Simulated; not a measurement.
What r²SCAN and CCSD(T) cost for GeSi2H6

GeSi2H6 (SMILES [SiH3][SiH+][GeH2]) has 9 atoms, and is taken here with a charge of +1 and with spin multiplicity 2. A run at the CCSD(T)/def2-SVP level (98 basis functions) took 16 s, on 2 threads of an Arm Neoverse V2.

Neighbour distances: Ge–Si 2.29 Å, Si–Si 2.36 Å, Ge–H 1.53 Å, Si–H 1.49 Å. Single points, run with an electronic-structure code. Settings: unrestricted. Each one ran with 2 threads of an Arm Neoverse V2.

Method   Basis                       Energy (hartree)  Correlation energy (hartree)  Wall time  Notes
PBE0     def2-TZVPD (194 functions)  −2658.77288       –                             11 s       also forces
MP2      def2-TZVPP (216 functions)  −2656.90965       −0.45901                      6.6 s      19 frozen orbitals
CCSD(T)  def2-SVP (98 functions)     −2656.43484       −0.45573                      16 s       19 frozen orbitals

No ratio to PBE0/def2-TZVPD is drawn for MP2/def2-TZVPP or CCSD(T)/def2-SVP, since the runs differ in settings.

Another geometry was used too. Neighbour distances: Ge–Si 2.38 Å, Si–Si 2.41 Å, Ge–H 1.54 Å, Si–H 1.46 to 1.48 Å. Single point, computed with an electronic-structure code. Settings: def2-SVP (98 functions); unrestricted; no search from other starts. r²SCAN-D4 took 3.6 s on 2 threads of an Arm Neoverse V2. Result: energy −2658.73687 hartree.

The CCSD(T)/def2-SVP run was launched with:
    dft run input.yaml --threads 2 --pin off --max-ram 4350MiB --events-out events.jsonl --progress --plain --runs-dir runs

Each time is the wall time of a single run on a shared host, where other jobs can slow it. The program was a development build of December 2026, and later builds may differ in speed. Unless noted, its times include a search for a lower state from other starts. The results hold for the settings shown, and need not be converged.
